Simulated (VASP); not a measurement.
# SnSe (Fm-3m) in VASP: settings compared, part 2 of 2

VASP 6.6.1.

## (3) Dielectric tensor, LDA

INCAR

```
PREC = Accurate ; ENCUT = 520
EDIFF = 1E-8 ; ISMEAR = 0
SIGMA = 0.01 ; LREAL = False
LASPH = True ; NELM = 100
ALGO = Normal ; ISIF = 2
LWAVE = False ; LCHARG = False
LEPSILON = True
```

KPOINTS

```
regular mesh
0
Gamma
  8 8 8
```

POSCAR

```
SnSe
1.0
    0.0000000000      3.0100000000      3.0100000000
    3.0100000000      0.0000000000      3.0100000000
    3.0100000000      3.0100000000      0.0000000000
Sn Se
1 1
Direct
    0.0000000000      0.0000000000      0.0000000000
    0.5000000000      0.5000000000      0.5000000000
```

Potentials or basis: VASP PAW LDA potentials, release 64 (Sn_d, Se).

The run is started by

```bash
$ cat potpaw_LDA.64/Sn_d/POTCAR potpaw_LDA.64/Se/POTCAR > POTCAR
$ mpirun -np 1 vasp_std > vasp.out
```

OUTCAR:

```text
PREC = Accurate
   ENCUT = 520
   EDIFF = 1E-8
   ISMEAR = 0
   LREAL = False
   LASPH = True
   NELM = 100
   ISIF = 2
   LEPSILON = True

 ion  position               nearest neighbor table
   1  0.000  0.000  0.000-   2 3.01   2 3.01   2 3.01   2 3.01   2 3.01   2 3.01
   2  0.500  0.500  0.500-   1 3.01   1 3.01   1 3.01   1 3.01   1 3.01   1 3.01

  LATTYP: Found a face centered cubic cell.
 ALAT       =     6.0200000000

  Lattice vectors:

 A1 = (   0.0000000000,   3.0100000000,   3.0100000000)
 A2 = (   3.0100000000,   0.0000000000,   3.0100000000)
 A3 = (   3.0100000000,   3.0100000000,   0.0000000000)

Analysis of symmetry for initial positions (statically):
=====================================================================
 Subroutine PRICEL returns:
 Original cell was already a primitive cell.

 Routine SETGRP: Setting up the symmetry group for a
 face centered cubic supercell.

 Subroutine GETGRP returns: Found 48 space group operations
 (whereof 48 operations were pure point group operations)
 out of a pool of 48 trial point group operations.

The static configuration has the point symmetry O_h .

Analysis of symmetry for dynamics (positions and initial velocities):
=====================================================================
 Subroutine PRICEL returns:
 Original cell was already a primitive cell.

 Routine SETGRP: Setting up the symmetry group for a
 face centered cubic supercell.

 Subroutine GETGRP returns: Found 48 space group operations
 (whereof 48 operations were pure point group operations)
 out of a pool of 48 trial point group operations.

The dynamic configuration has the point symmetry O_h .

[... 586 lines left out ...]

 HEAD OF MICROSCOPIC STATIC DIELECTRIC TENSOR (INDEPENDENT PARTICLE, excluding Hartree and local field effects)
 ------------------------------------------------------
          29.949385     0.000000    -0.000000
           0.000000    29.949385     0.000000
          -0.000000     0.000000    29.949385
 ------------------------------------------------------

 Free energy of the ion-electron system (eV)
  ---------------------------------------------------
  ---------------------------------------------------
  free energy    TOTEN  =        -4.33506741 eV

  energy without entropy =       -4.33506741

------------------------ aborting loop because EDIFF is reached ----------------------------------------

--------------------------------------- Ionic step        2  -------------------------------------------

------------------------ aborting loop because EDIFF is reached ----------------------------------------

--------------------------------------- Ionic step        3  -------------------------------------------

 Free energy of the ion-electron system (eV)
  ---------------------------------------------------
  ---------------------------------------------------
  free energy    TOTEN  =        -4.33505638 eV

  energy without entropy =       -4.33505638

------------------------ aborting loop because EDIFF is reached ----------------------------------------

 PIEZOELECTRIC TENSOR FIELD DIRECTION 3  (e Angst)
 -----------------------------------------------------------------------------
     0.01237  0.00000  0.00000           (  0.00000  0.00000 -0.00000)
     0.00000  0.01237 -0.00000           (  0.00000  0.00000  0.00000)
    -0.00000  0.00000 -0.01332           ( -0.00000  0.00000  0.00001)

 PIEZOELECTRIC TENSOR FIELD DIRECTION 3  (C/m^2)
 -----------------------------------------------------------------------------
     0.00363  0.00000  0.00000
     0.00000  0.00363 -0.00000
    -0.00000  0.00000 -0.00391

 MACROSCOPIC STATIC DIELECTRIC TENSOR (including local field effects in DFT)
 ------------------------------------------------------
          28.668243     0.000000    -0.000000
          -0.000000    28.668243     0.000000
           0.000000     0.000000    28.668243
 ------------------------------------------------------

 PIEZOELECTRIC TENSOR (including local field effects)  for field in x, y, z        (e  Angst)
          XX          YY          ZZ          XY          YZ          ZX
  --------------------------------------------------------------------------------
  x     0.00000     0.00000     0.00000     0.00000     0.00000     0.00000
  y     0.00000     0.00000     0.00000     0.00000     0.00000     0.00000
  z     0.00000     0.00000     0.00000     0.00000     0.00000     0.00000

 PIEZOELECTRIC TENSOR (including local field effects)  for field in x, y, z        (C/m^2)
          XX          YY          ZZ          XY          YZ          ZX
  --------------------------------------------------------------------------------
  x     0.00000     0.00000     0.00000     0.00000     0.00000     0.00000
  y     0.00000     0.00000     0.00000     0.00000     0.00000     0.00000
  z     0.00000     0.00000     0.00000     0.00000     0.00000     0.00000

 BORN EFFECTIVE CHARGES (including local field effects) (in |e|, cummulative output)
 ---------------------------------------------------------------------------------
 ion    1
    1     5.81787     0.00000     0.00000
    2     0.00000     5.81787     0.00000
    3     0.00000     0.00000     5.81787
 ion    2
    1    -5.81787     0.00000     0.00000
    2     0.00000    -5.81787     0.00000
    3     0.00000     0.00000    -5.81787
```

OSZICAR:

```text
N       E                     dE             d eps       ncg     rms          rms(c)
DAV:   1     0.127886513160E+03    0.12789E+03   -0.99423E+03   818   0.171E+03
[... 12 lines left out ...]
RMM:   6    -0.433414439154E+01   -0.12751E-02   -0.86214E-04  3188   0.176E-01    0.369E-02
RMM:   7    -0.433469394574E+01   -0.54955E-03   -0.10907E-04  3073   0.608E-02    0.914E-03
RMM:   8    -0.433514804633E+01   -0.45410E-03   -0.47193E-05  3128   0.289E-02    0.347E-03
RMM:   9    -0.433508341197E+01    0.64634E-04    0.97876E-05  3186   0.818E-03    0.117E-03
RMM:  10    -0.433506422000E+01    0.19192E-04   -0.62545E-06  3208   0.288E-03    0.275E-04
RMM:  11    -0.433505617140E+01    0.80486E-05    0.45362E-06  3307   0.832E-04    0.689E-05
RMM:  12    -0.433505649894E+01   -0.32754E-06    0.21475E-06  2703   0.269E-04    0.258E-05
RMM:  13    -0.433505637922E+01    0.11972E-06    0.18900E-06  1387   0.959E-05    0.940E-06
```

Run time: 3.2 min. Hardware: 1 thread of AMD EPYC 9R45 (Zen 5), shared host; peak memory 0.24 GiB.

What came out:

```yaml
Band_gap_on_the_k_mesh: 0.63 eV, direct
Electronic_dielectric_tensor_diagonal: 28.67
Born_charges_mean_of_the_diagonal: Sn +5.82; Se -5.82 e
```

Levels at points of the mesh, in eV from the valence-band top:
```
           k point  band 7  band 8  band 9  band 10  band 11  band 12  band 13  band 14
(0.00, 0.00, 0.00)   -5.09   -2.07   -2.07    -2.07     4.32     4.32     4.32     5.96
(0.50, 0.00, 0.00)   -8.01   -1.81   -1.81     0.00     0.63     1.28     1.28     8.25
(0.50, 0.50, 0.00)   -6.01   -5.37   -3.53    -3.53     3.08     5.35     5.35     5.97
```

Electronic dielectric tensor:
```
28.67  0.00  0.00
 0.00 28.67  0.00
 0.00  0.00 28.67
```

Born effective charge tensors (e):
atom 1, Sn
```
5.82 0.00 0.00
0.00 5.82 0.00
0.00 0.00 5.82
```
atom 2, Se
```
-5.82  0.00  0.00
 0.00 -5.82  0.00
 0.00  0.00 -5.82
```

Caveat: the gap is small at this level, which inflates the dielectric constant; spin-orbit coupling is left out, which moves the levels of the heavy elements. A k mesh can miss the band edges.

## (4) Elastic constants, LDA

INCAR

```
SYSTEM = SnSe
PREC = Accurate ; ENCUT = 600
EDIFF = 1E-8 ; ISMEAR = -1
SIGMA = 0.05 ; LREAL = .FALSE.
LASPH = .TRUE. ; NELM = 80
ALGO = Normal ; ISIF = 3
LWAVE = .FALSE. ; LCHARG = .TRUE.
IBRION = 6 ; NFREE = 2
POTIM = 0.015 ; NSW = 1
```

KPOINTS

```
Automatic mesh
0
G
  6 6 6
  0 0 0
```

POSCAR is that of step 3.

Potentials or basis: VASP PAW LDA potentials, release 64 (Sn_d, Se).

The run is started by

```bash
$ cat potpaw_LDA.64/Sn_d/POTCAR potpaw_LDA.64/Se/POTCAR > POTCAR
$ mpirun -np 1 vasp_std > vasp.out
```

OUTCAR:

```text
SYSTEM = SnSe
   PREC = Accurate
   ENCUT = 600
   EDIFF = 1E-8
   ISMEAR = -1
   LREAL = .FALSE.
   LASPH = .TRUE.
   NELM = 80
   ISIF = 3
   IBRION = 6
   NFREE = 2
   POTIM = 0.015
   NSW = 1

 ion  position               nearest neighbor table
   1  0.000  0.000  0.000-   2 3.01   2 3.01   2 3.01   2 3.01   2 3.01   2 3.01
   2  0.500  0.500  0.500-   1 3.01   1 3.01   1 3.01   1 3.01   1 3.01   1 3.01

  LATTYP: Found a face centered cubic cell.
 ALAT       =     6.0200000000
[... 849 lines left out ...]
      3.010000  3.010000  3.010000     0.004030    0.450130   -0.445053
[... 21 lines left out ...]
   6 f/i=    1.122413 THz     7.052331 2PiTHz   37.439681 cm-1     4.641927 meV
             X         Y         Z           dx          dy          dz
      0.000000  0.000000  0.000000     0.633014    0.000000    0.000000
      3.010000  3.010000  3.010000    -0.774141    0.000000    0.000000

--------------------------------------------------------------------------------------------------------

 ELASTIC MODULI CONTR FROM IONIC RELAXATION (kBar)
 Direction    XX          YY          ZZ          XY          YZ          ZX
 --------------------------------------------------------------------------------
 XX           0.0000      0.0000      0.0000      0.0000      0.0000      0.0000
 YY           0.0000      0.0000      0.0000      0.0000      0.0000      0.0000
 ZZ           0.0000      0.0000      0.0000      0.0000      0.0000      0.0000
 XY           0.0000      0.0000      0.0000      0.0000      0.0000      0.0000
 YZ           0.0000      0.0000      0.0000      0.0000      0.0000      0.0000
 ZX           0.0000      0.0000      0.0000      0.0000      0.0000      0.0000
 --------------------------------------------------------------------------------

 TOTAL ELASTIC MODULI (kBar)
 Direction    XX          YY          ZZ          XY          YZ          ZX
 --------------------------------------------------------------------------------
 XX        1210.1493    124.6447    124.6447     -0.0000     -0.0000      0.0000
 YY         124.6447   1210.1493    124.6447     -0.0000     -0.0000     -0.0000
 ZZ         124.6447    124.6447   1210.1493     -0.0000      0.0000     -0.0000
 XY          -0.0000     -0.0000     -0.0000    197.6665     -0.0000      0.0000
 YZ          -0.0000     -0.0000      0.0000     -0.0000    197.6665      0.0000
 ZX           0.0000     -0.0000     -0.0000      0.0000      0.0000    197.6665
 --------------------------------------------------------------------------------
```

OSZICAR:

```text
N       E                     dE             d eps       ncg     rms          rms(c)
DAV:   1     0.139184224647E+03    0.13918E+03   -0.10884E+04   454   0.191E+03
DAV:   2     0.444183949442E+01   -0.13474E+03   -0.13257E+03   460   0.420E+02
DAV:   3    -0.933768938592E+01   -0.13780E+02   -0.13524E+02   598   0.113E+02
[... 191 lines left out ...]
DAV:   4    -0.949329137058E+01    0.21130E-04   -0.88084E-05   918   0.514E-02    0.972E-03
DAV:   5    -0.949329216038E+01   -0.78980E-06   -0.14086E-05   876   0.218E-02    0.611E-03
DAV:   6    -0.949329215519E+01    0.51928E-08   -0.35071E-07   984   0.415E-03    0.368E-03
DAV:   7    -0.949329208719E+01    0.67995E-07   -0.17706E-07   858   0.278E-03    0.371E-04
DAV:   8    -0.949329209024E+01   -0.30500E-08   -0.35409E-08   900   0.108E-03
  17 F= -.94932921E+01 E0= -.94932656E+01  d E =-.529143E-04
```

stdout:

```text
POSCAR found type information on POSCAR SnSe
 POSCAR found :  2 types and       2 ions
 scaLAPACK will be used
 LDA part: xc-table for (Slater(with rela. corr.)+CA(PZ))
 , standard interpolation
 POSCAR, INCAR and KPOINTS ok, starting setup
 FFT: planning ... GRIDC
 FFT: planning ... GRID_SOFT
 FFT: planning ... GRID
 WAVECAR not read
 entering main loop
 Found     2 degrees of freedom:
 Adding 6 more for cell shape distortion
 Finite differences POTIM= 0.01500 DOF=   8
 bond charge predicted
 Finite differences progress:
 bond charge predicted
 Finite differences progress:
 bond charge predicted
 Finite differences progress:
 bond charge predicted
 Finite differences progress:
 bond charge predicted
 Finite differences progress:
 bond charge predicted
 Finite differences progress:
 bond charge predicted
 Finite differences progress:
 bond charge predicted
 Finite differences progress:
 bond charge predicted
 Finite differences progress:
 bond charge predicted
 Finite differences progress:
 bond charge predicted
 Finite differences progress:
 bond charge predicted
 Finite differences progress:
 bond charge predicted
 Finite differences progress:
 bond charge predicted
 Finite differences progress:
 bond charge predicted
 Finite differences progress:
 bond charge predicted
 Finite differences progress:
```

Run time: 6 min. Hardware: 1 thread of AMD EPYC 9R45 (Zen 5), shared host; peak memory 0.23 GiB.

Results:

* Elastic constants C11, C12, C44: 117, 9, 20 GPa
* Voigt bulk modulus: 45 GPa
* Highest phonon frequency at Γ, LO-TO splitting left out: 0 cm⁻¹
* Most unstable mode: 37i cm⁻¹

Phonon frequencies in cm⁻¹ (negative: imaginary):
```
              q point        frequencies
(0.000, 0.000, 0.000)  -37 -37 -37 0 0 0
```

Elastic tensor in Voigt notation (GPa, in the Cartesian axes of the cell as first typed):
```
117   9   9   0   0   0
  9 117   9   0   0   0
  9   9 117   0   0   0
  0   0   0  20   0   0
  0   0   0   0  20   0
  0   0   0   0   0  20
```

Clamped-ion elastic tensor (GPa):
```
117   9   9   0   0   0
  9 117   9   0   0   0
  9   9 117   0   0   0
  0   0   0  20   0   0
  0   0   0   0  20   0
  0   0   0   0   0  20
```

Pressure term: the cell is under a tension of 3.6 GPa (a pressure of −3.6 GPa), the mean of the first three numbers on the first "in kB" line of OUTCAR. By convention, VASP's IBRION = 6 tables give the curvature of the energy in logarithmic strain, while the moduli and stability follow from the slopes of stress against strain. In a stressed cell the two differ by the pressure in the nine constants of the upper-left block (C11, C12, …, C33). So 3.6 GPa was taken from those nine, and the others, such as C44, are unchanged. That makes C11 117 GPa in place of 121, and the Voigt bulk modulus 45 GPa in place of 49. The table in the OUTCAR excerpt is as VASP printed it.

Caveat: the cell is under stress, which shifts elastic constants; some modes are imaginary.
